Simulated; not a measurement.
# How long does CCSD(T) take for C2H2FSe?

C2H2FSe (SMILES FCC#[Se+]) has 6 atoms, and is taken here with a charge of +1 and with spin multiplicity 1. A run at the CCSD(T)/def2-TZVP level (153 basis functions) took 17 s, on 2 threads of an Arm Neoverse V1.

Neighbour distances: C–Se 1.63 Å, C–F 1.35 Å, C–C 1.46 Å, C–H 1.11 Å. Single points, run with an electronic-structure code. Hardware for each run: 2 threads of an Arm Neoverse V1.

| Method | Basis | Energy (hartree) | Correlation energy (hartree) | HOMO–LUMO gap (eV) | Wall time | Notes |
| --- | --- | --- | --- | --- | --- | --- |
| PBE0 | def2-TZVPD (189 functions) | −2578.03881 | – | 5.83 | 5.1 s | also forces |
| CCSD(T) | def2-TZVP (153 functions) | −2576.76119 | −0.86504 | – | 17 s | 12 frozen orbitals |

No ratio is drawn from the two times, since the runs differ in settings.

Another geometry was used too. Neighbour distances: C–Se 1.62 Å, C–F 1.36 Å, C–C 1.43 Å, C–H 1.11 Å. Single point, run with an electronic-structure code. Settings: def2-SVP (84 functions); no search from other starts. r²SCAN-D4 took 1.2 s on 2 threads of an Arm Neoverse V1. Result: energy −2577.91362 hartree.

The CCSD(T)/def2-TZVP run was launched with `dft run input.yaml --threads 2 --pin off --max-ram 4350MiB --events-out events.jsonl --progress --plain --runs-dir runs`.

Times are wall-clock times, each measured once on a host shared with other jobs, which makes it rough. The times of the program are those of a development build of December 2026. Unless noted, its times include a search for a lower state from other starts. Results belong to these settings; their convergence is not shown here.
